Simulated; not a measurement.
# How long does r²SCAN take for Mg5NiS6?

The system is a crystal of composition Mg5NiS6. A run at the r²SCAN level (12 atoms, 12×12×2 k mesh) took 4.6 min, on 4 threads of an Intel Xeon at 2.5 GHz (Skylake/Cascade Lake).

Cell: 12 atoms, space group P-3m1, edges of 3.663, 3.663 and 17.795 Å, angles of 90°, 90° and 120°, 17.23 Å³ per atom. Single points with forces, stress and populations, computed with an electronic-structure code. Settings: spin-polarised. Each run used 4 threads of an Intel Xeon at 2.5 GHz (Skylake/Cascade Lake).
- PBE (plane waves to 420 eV with PAW; 6×6×1 mesh): 9.8 s; gap 0.46 eV, pressure 0.0 GPa, largest force 0.003 eV/Å, net moment 2.00 μB
- PBEsol (plane waves to 420 eV with PAW; 12×12×2 mesh; also bands on a path, DOS and fields on a grid): 2.5 min; gap 0.18 eV, pressure −2.6 GPa, largest force 0.268 eV/Å, net moment 2.00 μB
- r²SCAN (plane waves to 500 eV with PAW; 12×12×2 mesh; also bands on a path, DOS and fields on a grid): 4.6 min; gap 1.28 eV, pressure −0.9 GPa, largest force 0.253 eV/Å, net moment 2.00 μB

No ratio to PBE is drawn for r²SCAN, since the runs differ in settings.

The r²SCAN run was launched with `dft run input.yaml --threads 4 --pin off --max-ram 8192MiB --backend cpu --events-out ev --progress --plain --runs-dir out`.

Each time is the wall time of a single run on a shared host, where other jobs can slow it. The program was a development build of December 2026, and later builds may differ in speed. With spin, its times can include a search for a lower state. Gaps are read on the k mesh, which can miss the band edges. Some runs may not have reached the lowest state. The results hold for the settings shown, and need not be converged.
